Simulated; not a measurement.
# Al2SiNH7: results and run times by method

Al2SiNH7 has 11 atoms, and is taken here as neutral and with spin multiplicity 1. A run at the CCSD(T)/def2-SVP level (103 basis functions) needed 2.5 s, on 2 threads of an Intel Xeon 6975P-C (Granite Rapids). Every run below took under ten seconds.

Neighbour distances include: Al–Al 2.64 Å, Si–N 1.75 Å, Al–N 1.77 to 1.90 Å, Si–H 1.51 Å. Single points, computed with an electronic-structure code. Hardware for each run: 2 threads of an Intel Xeon 6975P-C (Granite Rapids).

| Method | Basis | Energy (hartree) | Correlation energy (hartree) | HOMO–LUMO gap (eV) | Dipole (D) | Wall time | Notes |
| --- | --- | --- | --- | --- | --- | --- | --- |
| PBE0 | def2-TZVPD (229 functions) | −832.98551 | – | 5.81 | 2.55 | 4.8 s | also forces |
| MP2 | def2-TZVPP (255 functions) | −831.91207 | −0.50709 | – | – | 3.6 s | 16 frozen orbitals |
| CCSD(T) | def2-SVP (103 functions) | −831.53870 | −0.47553 | – | – | 2.5 s | 16 frozen orbitals |

No ratio to PBE0/def2-TZVPD is drawn for MP2/def2-TZVPP or CCSD(T)/def2-SVP, since the runs differ in settings.

Another geometry was used too. Neighbour distances include: Al–Al 2.77 Å, Si–N 1.76 Å, Al–N 1.80 to 1.83 Å, Si–H 1.47 Å. Single point, computed with an electronic-structure code. Settings: def2-SVP (103 functions); no search from other starts. r²SCAN-D4 took 1.0 s on 2 threads of an Intel Xeon 6975P-C (Granite Rapids). Result: energy −832.95174 hartree, HOMO–LUMO gap 4.64 eV.

The CCSD(T)/def2-SVP run was launched with `dft run input.yaml --threads 2 --pin off --max-ram 4350MiB --events-out events.jsonl --progress --plain --runs-dir runs`.

Times are wall-clock times, each measured once on a shared host, where other jobs can slow it. The times of the program are those of a development build of December 2026. Unless noted, its times include a search for a lower state from other starts. Results belong to these settings; their convergence is not shown here.
